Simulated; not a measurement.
How long does CCSD(T) take for C4H6S2Si?

C4H6S2Si (SMILES SC1=CC=C[SiH]1S) has 13 atoms, and is taken here as neutral and with spin multiplicity 1. A run at the CCSD(T)/def2-SVP level (140 basis functions) took 17 s, on 2 threads of an Intel Xeon 6975P-C (Granite Rapids). Every run below took under a minute.

Neighbour distances include: Si–S 2.16 Å, C–S 1.75 Å, Si–C 1.87 to 1.91 Å, C–C 1.35 to 1.48 Å. Single points, computed with an electronic-structure code. Each one ran with 2 threads of an Intel Xeon 6975P-C (Granite Rapids).

Method   Basis                       Energy (hartree)  Correlation energy (hartree)  Wall time  Notes
MP2      def2-TZVPP (334 functions)  −1240.14648       −1.09825                      15 s       19 frozen orbitals
CCSD(T)  def2-SVP (140 functions)    −1239.47710       −0.97988                      17 s       19 frozen orbitals

No ratio is drawn from the two times, since the runs differ in settings.

Another geometry was used too. Neighbour distances include: Si–S 2.15 Å, C–S 1.75 Å, Si–C 1.87 to 1.90 Å, C–C 1.34 to 1.45 Å. Single point, computed with an electronic-structure code. Settings: def2-SVP (140 functions); no search from other starts. r²SCAN-D4 took 2.1 s on 2 threads of an Intel Xeon 6975P-C (Granite Rapids). Result: energy −1241.28390 hartree, HOMO–LUMO gap 2.79 eV.

The CCSD(T)/def2-SVP run was launched with:
    dft run input.yaml --threads 2 --pin off --max-ram 5220MiB --events-out events.jsonl --progress --plain --runs-dir runs

Each time is the wall time of a single run on a host shared with other jobs, which makes it rough. The program was a development build of December 2026, and later builds may differ in speed. Unless noted, its times include a search for a lower state from other starts. Results belong to these settings; their convergence is not shown here.
